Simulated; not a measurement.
# The cost of calculations on CH6BeSeSi

CH6BeSeSi has 10 atoms, and is taken here as neutral and with spin multiplicity 1. A run at the r²SCAN-D4/def2-SVP level (103 basis functions) took 1.9 s, on 2 threads of an Arm Neoverse V1. Every run below took under ten seconds.

Neighbour distances include: Si–Se 2.33 Å, Be–Se 1.97 Å, Si–H 1.48 Å, C–H 1.08 Å. No bond of normal length joins CH4 and BeSiH2Se, which come within 3.13 Å. Single points, computed with an electronic-structure code. Each run used 2 threads of an Arm Neoverse V1.

| Method | Basis | Energy (hartree) | Wall time | Notes |
| --- | --- | --- | --- | --- |
| r²SCAN-D4 | def2-SVP (103 functions) | −2746.98341 | 1.9 s | no search from other starts |
| HF | STO-3G (43 functions) | −2714.50623 | 0.20 s |  |

No ratio is drawn from the two times, since the runs differ in settings.

The r²SCAN-D4/def2-SVP run was launched with `dft run input.yaml --threads 2 --pin off --max-ram 4350MiB --events-out events.jsonl --progress --plain --runs-dir runs`.

Times are wall-clock times, each measured once on a shared host, where other jobs can slow it. The program was a development build of December 2026, and later builds may differ in speed. Unless noted, its times include a search for a lower state from other starts. The results hold for the settings shown, and need not be converged.
